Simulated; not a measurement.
How long does CCSD(T) take for C6?

C6 has 6 atoms, and is taken here as neutral and with spin multiplicity 1. A run at the CCSD(T)/def2-TZVPP level (186 basis functions) took 66 s, on 2 threads of an Arm Neoverse V1, building on an earlier run. Every run below took under five minutes.

Neighbour distances: C–C 1.32 to 1.60 Å. Single points, run with an electronic-structure code. Settings: no search from other starts; started from an earlier run. Each run used 2 threads of an Arm Neoverse V1.

Method      Basis                       Energy (hartree)  Correlation energy (hartree)  HOMO–LUMO gap (eV)  Wall time  Notes
PBE-D4      def2-TZVP (186 functions)   −228.01199        –                             1.38                2.7 s      also forces
r²SCAN-D4   def2-TZVP (186 functions)   −228.14754        –                             1.63                4.5 s
PBE0-D4     def2-TZVP (186 functions)   −228.00004        –                             3.30                3.0 s
r²SCANh-D4  def2-TZVP (186 functions)   −228.12947        –                             2.37                4.8 s
PBE-QIDH    def2-TZVP (186 functions)   −227.94281        –                             –                   6.0 s      6 frozen orbitals
CCSD(T)     def2-TZVPP (186 functions)  −227.76029        −0.94386                      –                   66 s       6 frozen orbitals

No ratio to PBE-D4/def2-TZVP is drawn for the higher levels, since the runs differ in settings.

The CCSD(T)/def2-TZVPP run was launched with:
    dft run in.yaml --threads 2 --pin off --events-out ev --progress --plain --max-ram 4352MiB

Each time is the wall time of a single run on a shared host, where other jobs can slow it. The program was a development build of December 2026, and later builds may differ in speed. The results hold for the settings shown, and need not be converged.
